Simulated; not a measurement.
# Timings for C5H11BSi: HF and r²SCAN

C5H11BSi (SMILES BC#CC(C)C[SiH3]) has 18 atoms, and is taken here as neutral and with spin multiplicity 1. A run at the r²SCAN-D4/def2-SVP level (157 basis functions) took 2.2 s, on 4 threads of an Arm Neoverse V1.

Neighbour distances include: Si–C 1.90 Å, C–C 1.21 to 1.54 Å, B–C 1.49 Å, Si–H 1.46 to 1.47 Å. Single points, computed with an electronic-structure code. Each run used 4 threads of an Arm Neoverse V1.
- r²SCAN-D4 (def2-SVP, 157 functions; no search from other starts): 2.2 s; energy −510.98830 hartree
- HF (STO-3G, 50 functions): 0.22 s; energy −503.35063 hartree

No cost ratio is given, since the runs differ in settings.

The r²SCAN-D4/def2-SVP run was launched with `dft run input.yaml --threads 4 --pin off --max-ram 7830MiB --events-out events.jsonl --progress --plain --runs-dir runs`.

Times are wall-clock times, each measured once on a shared host, where other jobs can slow it. The times of the program are those of a development build of December 2026. Unless noted, its times include a search for a lower state from other starts. The results hold for the settings shown, and need not be converged.
